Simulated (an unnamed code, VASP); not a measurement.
# NbS2Br2 at 2 levels of theory: results, times and hardware

The system is a periodic cell of composition NbS2Br2. A relaxation of cell and atoms at the r²SCAN+rVV10 level (10 atoms, 4×4×4 k mesh) finished in 2.1 min in the unnamed code, on 4 threads of an Arm Neoverse V2.

Starting cell: 10 atoms, space group P-1, edges of 6.515, 6.520 and 7.576 Å, angles of 89.8°, 68.5° and 60.3°, 25.36 Å³ per atom. Relaxation of cell and atoms, computed with the unnamed code. Settings: plane waves to 500 eV with PAW; a 4×4×4 k mesh; no spin polarisation. r²SCAN+rVV10 took 2.1 min on 4 threads of an Arm Neoverse V2. Result: relaxed volume 24.46 Å³/atom, gap 1.71 eV.

The cell is the same as at the start above. Single point with forces and stress, run with VASP 6.6.1. Settings: plane waves to 500 eV with PAW (Br, Nb_sv, S); a 4×4×4 k mesh; no spin polarisation. PBEsol result: gap 1.43 eV, pressure −0.2 GPa, largest force 0.140 eV/Å.

The r²SCAN+rVV10 run was launched with `dft run input.yaml --threads 4 --pin off --max-ram 4608MiB --backend cpu --events-out ev --progress --plain --runs-dir out`.

Each time is the wall time of a single run on a host shared with other jobs, which makes it rough. The unnamed code was a development build of December 2026, and later builds may differ in speed. Gaps are read on the k mesh, which can miss the band edges. Results belong to these settings; their convergence is not shown here.
